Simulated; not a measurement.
# GaGeSiHCl: results and run times by method

GaGeSiHCl (SMILES [Cl][Ga]1[SiH]=[Ge+]1) has 5 atoms, and is taken here with a charge of +1 and with spin multiplicity 1. A run at the CCSD(T)/def2-SVP level (105 basis functions) took 13 s, on 1 thread of an Intel Xeon 6975P-C (Granite Rapids). Every run below took under a minute.

Neighbour distances include: Ga–Ge 2.46 Å, Ga–Cl 2.08 Å, Ge–Si 2.21 Å, Ga–Si 2.55 Å. Single points, run with an electronic-structure code. Each one ran with 1 thread of an Intel Xeon 6975P-C (Granite Rapids).

| Method | Basis | Energy (hartree) | Correlation energy (hartree) | HOMO–LUMO gap (eV) | Wall time | Notes |
| --- | --- | --- | --- | --- | --- | --- |
| PBE0 | def2-TZVPD (206 functions) | −4751.14079 | – | 2.87 | 12 s | also forces |
| MP2 | def2-TZVPP (194 functions) | −4748.14539 | −0.73532 | – | 8.4 s | 28 frozen orbitals |
| CCSD(T) | def2-SVP (105 functions) | −4747.30968 | −0.67205 | – | 13 s | 28 frozen orbitals |

No ratio to PBE0/def2-TZVPD is drawn for MP2/def2-TZVPP or CCSD(T)/def2-SVP, since the runs differ in settings.

The CCSD(T)/def2-SVP run was launched with `dft run input.yaml --threads 1 --pin off --max-ram 2610MiB --events-out events.jsonl --progress --plain --runs-dir runs`.

Times are wall-clock times, each measured once on a shared host, where other jobs can slow it. The program was a development build of December 2026, and later builds may differ in speed. Unless noted, its times include a search for a lower state from other starts. Results belong to these settings; their convergence is not shown here.
